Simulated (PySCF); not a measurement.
# How long does PBE0 take for C5H8BF3?

C5H8BF3 (SMILES CBC=CCC(F)(F)F) has 17 atoms, and is taken here as neutral and with spin multiplicity 1. An NMR calculation at the PBE0/pcSseg-1 level (193 basis functions) took 57 s in PySCF, on 1 thread of an Arm Neoverse N1. Every run below took under a minute.

Neighbour distances include: C–F 1.34 to 1.35 Å, C–C 1.33 to 1.52 Å, B–C 1.55 to 1.57 Å, C–H 1.08 to 1.09 Å. NMR calculations, run with PySCF 2.14.0 (with in-house routines). Settings: pcSseg-1 (193 functions); density fitting. Each one ran with 1 thread of an Arm Neoverse N1.
- BLYP (continuum solvent, dichloromethane): 35 s; mean C shielding 77.3 ppm, mean H shielding 27.87 ppm, HOMO–LUMO gap 4.22 eV
- PBE0 (also field gradients and fields on a grid): 57 s; mean C shielding 88.4 ppm, mean H shielding 27.83 ppm, HOMO–LUMO gap 6.29 eV

No cost ratio is given, since the runs differ in settings.

Times are wall-clock times, each measured once on a shared host, where other jobs can slow it. The results hold for the settings shown, and need not be converged.
